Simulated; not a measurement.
# KLaPdO3 at 3 levels of theory: results, times and hardware

The system is a crystal of composition KLaPdO3. A run at the HSE06 level (12 atoms, 4×4×2 k mesh) took 2.6 min, on 4 threads of an AMD EPYC 9R45 (Zen 5).

Cell: 12 atoms, space group C2/m, edges of 6.980, 6.980 and 7.419 Å, angles of 105°, 105° and 33.7°, 16.10 Å³ per atom. Single points with forces, stress, DOS, Bader charges, populations and fields on a grid, computed with an electronic-structure code. Settings: no spin polarisation. Each one ran with 4 threads of an AMD EPYC 9R45 (Zen 5).
- r²SCAN (plane waves to 500 eV with PAW (an earlier set); 2×2×2 mesh; also bands on a path): 21 s; gap 0.56 eV, pressure 0.0 GPa, largest force 0.003 eV/Å
- HSE06 (plane waves to 420 eV with PAW (an earlier set); 4×4×2 mesh; also bands on a path): 2.6 min; gap 2.03 eV, pressure −1.6 GPa, largest force 0.322 eV/Å
- PBE0 (plane waves to 420 eV with PAW (an earlier set); 4×4×2 mesh): 76 s; gap 2.80 eV, pressure −1.5 GPa, largest force 0.319 eV/Å

No ratio to r²SCAN is drawn for HSE06 or PBE0, since the runs differ in settings.

Starting cell: 12 atoms, space group C2/m, edges of 7.001, 7.001 and 7.442 Å, angles of 105°, 105° and 33.1°, 15.97 Å³ per atom. Relaxation of cell and atoms, run with an electronic-structure code. Settings: plane waves to 500 eV with PAW (an earlier set); a 2×2×2 k mesh; no spin polarisation. r²SCAN took 18 s on 4 threads of an AMD EPYC 9R45 (Zen 5). Result: relaxed volume 16.10 Å³/atom, gap 0.56 eV.

The HSE06 run was launched with `dft run input.yaml --threads 4 --pin off --max-ram 10240MiB --backend cpu --events-out ev --progress --plain --runs-dir out`.

Each time is the wall time of a single run on a host shared with other jobs, which makes it rough. The times of the program are those of a development build of December 2026. Gaps are read on the k mesh, which can miss the band edges. The 2×2×2 mesh is coarse, and a denser one would cost more. The results hold for the settings shown, and need not be converged.
